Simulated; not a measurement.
# The cost of calculations on CoSi3

CoSi3 has 4 atoms, and is taken here as neutral and with spin multiplicity 2. A run at the RPA@PBE/def2-TZVP level (156 basis functions) took 4.7 s, on 4 threads of an Arm Neoverse V1, building on an earlier run. Every run below took under a minute.

Neighbour distances: Co–Si 2.15 to 2.42 Å, Si–Si 2.26 Å. Single points, run with an electronic-structure code. Settings: def2-TZVP (156 functions); unrestricted; no search from other starts; started from an earlier run. Each one ran with 4 threads of an Arm Neoverse V1.

| Method | Energy (hartree) | Correlation energy (hartree) | Dipole (D) | Wall time | Notes |
| --- | --- | --- | --- | --- | --- |
| BLYP-D4 | −2251.35414 | – | – | 3.7 s |  |
| PBE-D4 | −2250.59965 | – | – | 3.7 s |  |
| B97M-V | −2250.69945 | – | – | 33 s |  |
| r²SCAN-D4 | −2251.14103 | – | 2.02 | 24 s | also forces |
| CAM-B3LYP-D4 | −2251.27145 | – | – | 15 s |  |
| PBE0-D4 | −2250.61208 | – | – | 13 s |  |
| r²SCANh-D4 | −2251.09626 | – | – | 22 s |  |
| RPA@PBE | −2249.29720 | −1.51998 | – | 4.7 s | 20 frozen orbitals |

No ratio to PBE-D4 is drawn for the higher levels, because of different settings or a start from an earlier run. ⟨S²⟩ of the unrestricted determinant reaches 1.07, against 0.75 for a pure spin state.

The RPA@PBE run was launched with `dft run in.yaml --threads 4 --pin off --events-out ev --progress --plain --max-ram 3916MiB`.

Each time is the wall time of a single run on a host shared with other jobs, which makes it rough. The program was a development build of December 2026, and later builds may differ in speed. The results hold for the settings shown, and need not be converged.
